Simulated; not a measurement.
What HF and r²SCAN cost for Si2PH5O

Si2PH5O (SMILES [SiH2-][O+]=[SiH]P) has 9 atoms, and is taken here as neutral and with spin multiplicity 1. A run at the r²SCAN-D4/def2-SVP level (93 basis functions) finished in 2.4 s, on 2 threads of an AMD EPYC (Zen 3). Every run below took under ten seconds.

Neighbour distances: Si–P 2.26 Å, Si–O 1.52 to 2.19 Å, P–H 1.38 Å, Si–H 1.45 to 1.50 Å. Single points, run with an electronic-structure code. Hardware for each run: 2 threads of an AMD EPYC (Zen 3).

Method     Basis                    Energy (hartree)  Wall time  Notes
r²SCAN-D4  def2-SVP (93 functions)  −998.04135        2.4 s      no search from other starts
HF         STO-3G (37 functions)    −984.73449        0.43 s

No cost ratio is given, since the runs differ in settings.

The r²SCAN-D4/def2-SVP run was launched with:
    dft run input.yaml --threads 2 --pin off --max-ram 4350MiB --events-out events.jsonl --progress --plain --runs-dir runs

Times are wall-clock times, each measured once on a host shared with other jobs, which makes it rough. The times of the program are those of a development build of December 2026. Unless noted, its times include a search for a lower state from other starts. The results hold for the settings shown, and need not be converged.
